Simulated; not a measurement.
# The cost of calculations on CH3BeClSi

CH3BeClSi (SMILES [Cl][Be-]1[CH2][SiH+]1) has 7 atoms, and is taken here as neutral and with spin multiplicity 1. A run at the r²SCAN-D4/def2-SVP level (74 basis functions) finished in 5.4 s, on 1 thread of an AMD EPYC (Zen 3). Every run below took under ten seconds.

Neighbour distances include: Be–Cl 1.82 Å, Si–C 1.88 Å, Be–Si 2.19 Å, Be–C 1.74 Å. Single points, run with an electronic-structure code. Each run used 1 thread of an AMD EPYC (Zen 3).

| Method | Basis | Energy (hartree) | Wall time | Notes |
| --- | --- | --- | --- | --- |
| r²SCAN-D4 | def2-SVP (74 functions) | −803.96049 | 5.4 s | no search from other starts |
| HF | STO-3G (31 functions) | −793.77873 | 0.70 s |  |

No ratio is drawn from the two times, since the runs differ in settings.

The r²SCAN-D4/def2-SVP run was launched with `dft run input.yaml --threads 1 --pin off --max-ram 2610MiB --events-out events.jsonl --progress --plain --runs-dir runs`.

Times are wall-clock times, each measured once on a shared host, where other jobs can slow it. The program was a development build of December 2026, and later builds may differ in speed. Unless noted, its times include a search for a lower state from other starts. The results hold for the settings shown, and need not be converged.
